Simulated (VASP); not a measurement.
# How long does HSE06 take for Si29C3?

The system is a periodic cell of composition Si29C3. A run at the HSE06 level (64 atoms, 1×1×1 k mesh) took 7.5 min in VASP, on one NVIDIA H100 GPU and 4 MPI ranks on an AMD EPYC 7R13 (Zen 3).

Cell: 64 atoms, space group P1, edges of 10.472 Å, angles of 90°, 17.94 Å³ per atom. Single points with forces and stress, run with VASP 6.6.1. Settings: plane waves to 520 eV with PAW (C, Si); no spin polarisation.

| Method | k mesh | Gap (eV) | Pressure (GPa) | Largest force (eV/Å) | Wall time | Hardware | Notes |
| --- | --- | --- | --- | --- | --- | --- | --- |
| PBEsol | 1×1×1 shifted | – | 0.1 | 0.024 | 13 min | 1 MPI rank, Intel Xeon Platinum 8259CL (Cascade Lake) |  |
| HSE06 | 1×1×1 | 0.80 | 0.1 | 0.205 | 7.5 min | 1 × NVIDIA H100 + 4 MPI ranks, AMD EPYC 7R13 (Zen 3) | PRECFOCK = Fast |

No cost ratio is given, since the runs differ in hardware and settings. The time of HSE06 includes a first step with PBE, which took 2.4 min. A busy host probably lengthened the run of HSE06.

Each step of the HSE06 run was launched with `mpirun -np 4 vasp_gam > vasp.out`.

Times are wall-clock times, each measured once on a shared host, where other jobs can slow it. Other jobs may have used the GPU too. Gaps are read on the k mesh, which can miss the band edges. Results belong to these settings; their convergence is not shown here.
